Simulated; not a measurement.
# C12H14Mo: results and run times by method

C12H14Mo has 27 atoms, and is taken here as neutral and with spin multiplicity 1. A run at the CCSD(T)/def2-SVP level (269 basis functions) finished in 17 s, on one NVIDIA H100 GPU and 2 threads of an AMD EPYC 7R13 (Zen 3), building on an earlier run. Every run below took under a minute.

Neighbour distances: Mo–C 2.25 to 2.34 Å, C–C 1.43 to 1.45 Å, C–H 1.09 to 1.10 Å. Single points, computed with an electronic-structure code. Settings: no search from other starts. Each one ran with one NVIDIA H100 GPU and 2 threads of an AMD EPYC 7R13 (Zen 3).

| Method | Basis | Energy (hartree) | Correlation energy (hartree) | HOMO–LUMO gap (eV) | Dipole (D) | Wall time | Notes |
| --- | --- | --- | --- | --- | --- | --- | --- |
| PBE-D4 | def2-TZVP (496 functions) | −533.54890 | – | 2.60 | 1.14 | 5.5 s | density fitting; core potential; started from an earlier run; also forces |
| r²SCAN-D4 | def2-TZVP (496 functions) | −533.87040 | – | 2.93 | – | 3.6 s | density fitting; core potential; started from an earlier run |
| HF | STO-3G (101 functions) | −4392.93594 | – | 12.54 | – | 1.9 s |  |
| PBE0-D4 | def2-TZVP (496 functions) | −533.55170 | – | 4.58 | 1.24 | 5.5 s | density fitting; core potential; started from an earlier run; also forces |
| ωB97M-V | def2-TZVP (496 functions) | −533.79912 | – | 8.28 | – | 5.5 s | density fitting; core potential; started from an earlier run |
| PBE-QIDH | def2-TZVP (496 functions) | −533.37118 | – | – | – | 3.3 s | 12 frozen orbitals; density fitting; core potential; started from an earlier run |
| MP2 | def2-TZVP (496 functions) | −532.68384 | −2.51038 | – | – | 3.5 s | 12 frozen orbitals; core potential; started from an earlier run |
| RPA@PBE | def2-TZVP (496 functions) | −533.79228 | −3.75143 | – | – | 6.0 s | 12 frozen orbitals; core potential; started from an earlier run |
| CCSD(T) | def2-SVP (269 functions) | −531.87824 | −2.22645 | – | – | 17 s | 12 frozen orbitals; core potential; started from an earlier run |

No ratio to PBE-D4/def2-TZVP is drawn for the higher levels, because of different settings or a start from an earlier run.

The CCSD(T)/def2-SVP run was launched with `dft run in.yaml --threads 2 --pin off --events-out ev --progress --plain --max-ram 22528MiB --backend cuda --devices 0, --max-vram 18GiB`.

Each time is the wall time of a single run on a shared host, where other jobs can slow it. Other jobs may have used the GPU too. The times of the program are those of a development build of December 2026. The results hold for the settings shown, and need not be converged.
